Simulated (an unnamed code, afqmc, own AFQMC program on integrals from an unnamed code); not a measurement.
GaAlH2: results and run times by method

GaAlH2 has 4 atoms, and is taken here as neutral and with spin multiplicity 3, which need not be its ground state. A run at the CCSD(T)/def2-QZVPP level (219 basis functions) needed 9.0 s in the unnamed code, on one NVIDIA H100 GPU and 1 thread of an AMD EPYC 7R13 (Zen 3).

Neighbour distances: Ga–Al 2.48 Å, Ga–H 1.57 Å. Single points, computed with the unnamed code.

Method    Basis                       Energy (hartree)  Correlation energy (hartree)  Wall time  Hardware                                            Notes
PBE       cc-pVDZ (55 functions)      −2167.93669       –                             2.4 s      1 thread, AMD EPYC 7R13 (Zen 3)                     unrestricted
r²SCAN    cc-pVDZ (55 functions)      −2168.32780       –                             6.0 s      1 thread, AMD EPYC 7R13 (Zen 3)                     unrestricted
HF        cc-pVDZ (55 functions)      −2166.23384       –                             2.5 s      1 thread, AMD EPYC 7R13 (Zen 3)                     unrestricted
B3LYP     cc-pVDZ (55 functions)      −2168.44111       –                             2.0 s      1 thread, AMD EPYC 7R13 (Zen 3)                     unrestricted
PBE0      cc-pVDZ (55 functions)      −2168.00155       –                             2.3 s      1 thread, AMD EPYC 7R13 (Zen 3)                     unrestricted
ωB97M-V   cc-pVDZ (55 functions)      −2168.23582       –                             8.5 s      1 thread, AMD EPYC 7R13 (Zen 3)                     unrestricted
B2PLYP    cc-pVDZ (55 functions)      −2167.82364       –                             2.2 s      1 thread, AMD EPYC 7R13 (Zen 3)                     19 frozen orbitals; unrestricted
RPA@PBE   cc-pVDZ (55 functions)      −2166.44143       −0.23948                      4.4 s      1 thread, AMD EPYC 7R13 (Zen 3)                     19 frozen orbitals; unrestricted
CCSD(T)   cc-pVDZ (55 functions)      −2166.36890       −0.13506                      6.5 s      1 thread, AMD EPYC 7R13 (Zen 3)                     19 frozen orbitals; unrestricted
CCSD(T)   def2-QZVPP (219 functions)  −2166.47909       −0.16167                      9.0 s      1 × NVIDIA H100 + 1 thread, AMD EPYC 7R13 (Zen 3)   19 frozen orbitals; unrestricted
CCSDT(Q)  cc-pVDZ (55 functions)      −2166.37046       −0.13661                      15 s       1 thread, AMD EPYC 7R13 (Zen 3)                     19 frozen orbitals; unrestricted
CCSDTQ    cc-pVDZ (55 functions)      −2166.37050       −0.13666                      53 s       1 × NVIDIA H100 + 2 threads, AMD EPYC 7R13 (Zen 3)  19 frozen orbitals; unrestricted
full CI   6-31G (46 functions)        −2165.99285       –                             29 s       1 × NVIDIA H100 + 2 threads, AMD EPYC 7R13 (Zen 3)  19 frozen orbitals; restricted open-shell

No ratio to PBE/cc-pVDZ is drawn for the higher levels, because of different hardware or settings or searches for a lower state. CCSDTQ/cc-pVDZ lies 1.60 millihartree below CCSD(T)/cc-pVDZ.

The geometry is the same as above. Single point, run with afqmc (an in-house AFQMC program). Settings: cc-pVDZ (55 functions); unrestricted; 8 correlated electrons; integrals made beforehand. AFQMC/HF (phaseless, with the HF trial state; statistical error 1.00 millihartree) result: energy −2166.36691 hartree.

The CCSD(T)/def2-QZVPP run was launched with:
    dft run in.yaml --threads 1 --pin off --events-out ev --progress --plain --max-ram 16896MiB --backend cuda --devices 0, --max-vram 18GiB

Times are wall-clock times, each measured once on a host shared with other jobs, which makes it rough. Other jobs may have used the GPU too. The times of the unnamed code are those of a development build of December 2026. Unless noted, its times include a search for a lower state from other starts. Results belong to these settings; their convergence is not shown here.
